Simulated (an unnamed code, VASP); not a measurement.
# LiCaBr3: PBEsol and r²SCAN

The system is a crystal of composition LiCaBr3. A relaxation of cell and atoms at the r²SCAN+rVV10 level (10 atoms, 4×4×4 k mesh) took 57 s in the unnamed code, on 4 threads of an Arm Neoverse V1.

Starting cell: 10 atoms, space group Pm-3m, edges of 7.876 Å, angles of 60°, 34.54 Å³ per atom. Relaxation of cell and atoms, computed with the unnamed code. Further output: fields on a grid. Settings: plane waves to 500 eV with PAW; a 4×4×4 k mesh; no spin polarisation. r²SCAN+rVV10 took 57 s on 4 threads of an Arm Neoverse V1. Result: relaxed volume 35.14 Å³/atom, gap 3.56 eV.

The cell is the same as at the start above. Single point, computed with VASP 6.6.1. Settings: plane waves to 750 eV with PAW (Br, Ca_sv, Li_sv); a 4×4×4 k mesh; no spin polarisation. PBEsol result: gap 2.97 eV, pressure 0.0 GPa.

The r²SCAN+rVV10 run was launched with `dft run input.yaml --threads 4 --pin off --max-ram 4608MiB --backend cpu --events-out ev --progress --plain --runs-dir out`.

Times are wall-clock times, each measured once on a shared host, where other jobs can slow it. The times of the unnamed code are those of a development build of December 2026. Gaps are read on the k mesh, which can miss the band edges. The results hold for the settings shown, and need not be converged.
